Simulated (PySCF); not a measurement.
# What BP86 and PBE0 cost for C3H5NO2Si

C3H5NO2Si (SMILES N#CCC(=O)O[SiH3]) has 12 atoms, and is taken here as neutral and with spin multiplicity 1. An NMR calculation at the PBE0/pcSseg-1 level (151 basis functions) needed 28 s in PySCF, on 1 thread of an Arm Neoverse N1. Every run below took under a minute.

Neighbour distances include: Si–O 1.67 Å, C–O 1.20 to 1.31 Å, C–N 1.14 Å, C–C 1.44 to 1.53 Å. NMR calculations, run with PySCF 2.14.0 (with in-house routines). Settings: pcSseg-1 (151 functions); density fitting. Each run used 1 thread of an Arm Neoverse N1.

| Method | Mean C shielding (ppm) | Mean H shielding (ppm) | HOMO–LUMO gap (eV) | Wall time | Notes |
| --- | --- | --- | --- | --- | --- |
| BP86 | 79.3 | 27.38 | 5.31 | 33 s |  |
| PBE0 | 81.7 | 27.47 | 8.05 | 28 s | also field gradients |

No ratio is drawn from the two times, since the runs differ in settings.

Each time is the wall time of a single run on a shared host, where other jobs can slow it. Results belong to these settings; their convergence is not shown here.
